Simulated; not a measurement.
# WH3O4: results and run times by method

WH3O4 has 8 atoms, and is taken here with a charge of −1 and with spin multiplicity 1. A run at the PBE0-D4/def2-TZVPD level (230 basis functions) finished in 3.4 s, on 4 threads of an Intel Xeon Platinum 8259CL (Cascade Lake).

Neighbour distances: W–O 1.72 to 1.91 Å, O–H 0.97 Å. Single points, run with an electronic-structure code. Settings: def2-TZVPD (230 functions); no search from other starts; core potential. Hardware for each run: 4 threads of an Intel Xeon Platinum 8259CL (Cascade Lake).

| Method | Energy (hartree) | HOMO–LUMO gap (eV) | Wall time | Notes |
| --- | --- | --- | --- | --- |
| PBE-D4 | −369.86435 | 1.01 | 2.8 s | started from an earlier run |
| LC-ωPBE | −369.94127 | 5.59 | 3.7 s | started from an earlier run |
| PBE0-D4 | −369.77916 | 2.26 | 3.4 s |  |

No ratio to PBE-D4 is drawn for LC-ωPBE or PBE0-D4, because of different settings or a start from an earlier run. The highest filled level lies above zero in at least one run, where the extra charge is then held only by the finite basis.

The starting geometry is the same as above. Geometry optimisation, run with an electronic-structure code. Settings: def2-SVPD (151 functions); no search from other starts; core potential. r²SCAN-D4 took 22 s on 4 threads of an Intel Xeon Platinum 8259CL (Cascade Lake). Result: energy −369.67091 hartree, HOMO–LUMO gap 1.97 eV.

The highest filled level lies above zero in at least one run, where the extra charge is then held only by the finite basis.

The PBE0-D4/def2-TZVPD run was launched with `dft run in.yaml --threads 4 --pin off --events-out ev --progress --plain --max-ram 4787MiB`.

Each time is the wall time of a single run on a host shared with other jobs, which makes it rough. The program was a development build of December 2026, and later builds may differ in speed. Results belong to these settings; their convergence is not shown here.
